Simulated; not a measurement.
# The cost of calculations on CH9AlSSi2

CH9AlSSi2 has 14 atoms, and is taken here as neutral and with spin multiplicity 1. A run at the CCSD(T)/def2-TZVPP level (325 basis functions) finished in 17 min, on 4 threads of an Arm Neoverse V1.

Neighbour distances include: Si–S 2.10 Å, Al–S 2.25 Å, Si–Si 2.34 Å, Al–Si 2.68 Å. Single points, run with an electronic-structure code. Hardware for each run: 4 threads of an Arm Neoverse V1.

| Method | Basis | Energy (hartree) | Correlation energy (hartree) | HOMO–LUMO gap (eV) | Dipole (D) | Wall time | Notes |
| --- | --- | --- | --- | --- | --- | --- | --- |
| PBE-D4 | def2-TZVPP (325 functions) | −1262.58029 | – | 4.35 | 2.36 | 4.3 s | also forces |
| r²SCAN-D4 | def2-TZVPP (325 functions) | −1263.11801 | – | 4.88 | 2.45 | 9.0 s | also forces |
| B3LYP-D4 | def2-TZVPP (325 functions) | −1263.35840 | – | 5.91 | 2.38 | 10 s | also forces |
| PBE0-D4 | def2-TZVPP (325 functions) | −1262.70832 | – | 6.28 | – | 6.5 s |  |
| ωB97X-V | def2-TZVPP (325 functions) | −1263.04669 | – | 10.51 | – | 15 s |  |
| B2PLYP | def2-TZVPP (325 functions) | −1262.71132 | – | – | – | 10 s | 21 frozen orbitals |
| MP2 | def2-QZVPP (607 functions) | −1261.32849 | −0.74567 | – | – | 42 s | 21 frozen orbitals |
| CCSD(T) | def2-TZVPP (325 functions) | −1261.34809 | −0.80327 | – | – | 17 min | 21 frozen orbitals |

With matching settings and hardware, r²SCAN-D4/def2-TZVPP took about 2.1 times as long as PBE-D4/def2-TZVPP, and B3LYP-D4/def2-TZVPP about 2.3 times. No ratio to PBE-D4/def2-TZVPP is drawn for the other higher levels, since the runs differ in settings.

The CCSD(T)/def2-TZVPP run was launched with `dft run in.yaml --threads 4 --pin off --events-out ev --progress --plain --max-ram 10444MiB`.

Each time is the wall time of a single run on a shared host, where other jobs can slow it. The times of the program are those of a development build of December 2026. Unless noted, its times include a search for a lower state from other starts. The results hold for the settings shown, and need not be converged.
